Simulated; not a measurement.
What PBE and CCSD(T) cost for CH9NSSi

CH9NSSi has 13 atoms, and is taken here as neutral and with spin multiplicity 1. A run at the CCSD(T)/def2-TZVPP level (272 basis functions) took 24 s, on 8 threads of an AMD EPYC 9R45 (Zen 5).

Neighbour distances include: Si–S 2.15 Å, Si–C 1.86 Å, S–H 1.34 Å, Si–H 1.48 to 1.49 Å. No bond of normal length joins CH6SSi and NH3, which come within 2.78 Å. The geometry need not be a minimum. Single points, run with an electronic-structure code. Each run used 8 threads of an AMD EPYC 9R45 (Zen 5).

Method     Basis                       Energy (hartree)  Correlation energy (hartree)  HOMO–LUMO gap (eV)  Wall time  Notes
LDA        def2-TZVPP (272 functions)  −782.63555        –                             –                   0.45 s
PBE-D4     def2-TZVPP (272 functions)  −785.60937        –                             –                   0.55 s
B97M-V     def2-TZVPP (272 functions)  −785.87879        –                             –                   1.9 s
r²SCAN-D4  def2-TZVPP (272 functions)  −785.94925        –                             –                   0.95 s
HF         STO-3G (37 functions)       −775.16171        –                             –                   0.10 s
B3LYP-D4   def2-TZVPP (272 functions)  −786.12582        –                             –                   0.75 s
PBE0-D4    def2-TZVPP (272 functions)  −785.68751        –                             7.49                0.80 s
ωB97M-V    def2-TZVPP (272 functions)  −785.95268        –                             –                   1.8 s
PBE-QIDH   def2-TZVPP (272 functions)  −785.49985        –                             –                   1.4 s      12 frozen orbitals
MP2        def2-QZVPP (524 functions)  −784.93157        −0.78234                      –                   5.5 s      12 frozen orbitals
RPA@PBE    def2-TZVPP (272 functions)  −785.34264        −1.26776                      –                   1.3 s      12 frozen orbitals
CCSD(T)    def2-TZVPP (272 functions)  −784.94384        −0.81979                      –                   24 s       12 frozen orbitals

At the same numerical settings on the same kind of machine, PBE-QIDH/def2-TZVPP took about 0.76 times as long as B97M-V/def2-TZVPP, RPA@PBE/def2-TZVPP about 0.70 times and CCSD(T)/def2-TZVPP about 13 times. A ratio under one can come from fewer iterations or a quieter host. No ratio to B97M-V/def2-TZVPP is drawn for B3LYP-D4/def2-TZVPP, PBE0-D4/def2-TZVPP or MP2/def2-QZVPP, because of different settings or a very short run.

The CCSD(T)/def2-TZVPP run was launched with:
    dft run in.yaml --threads 8 --pin off --events-out ev --progress --plain --max-ram 19148MiB

Each time is the wall time of a single run on a host shared with other jobs, which makes it rough. The times of the program are those of a development build of December 2026. Unless noted, its times include a search for a lower state from other starts. The results hold for the settings shown, and need not be converged.
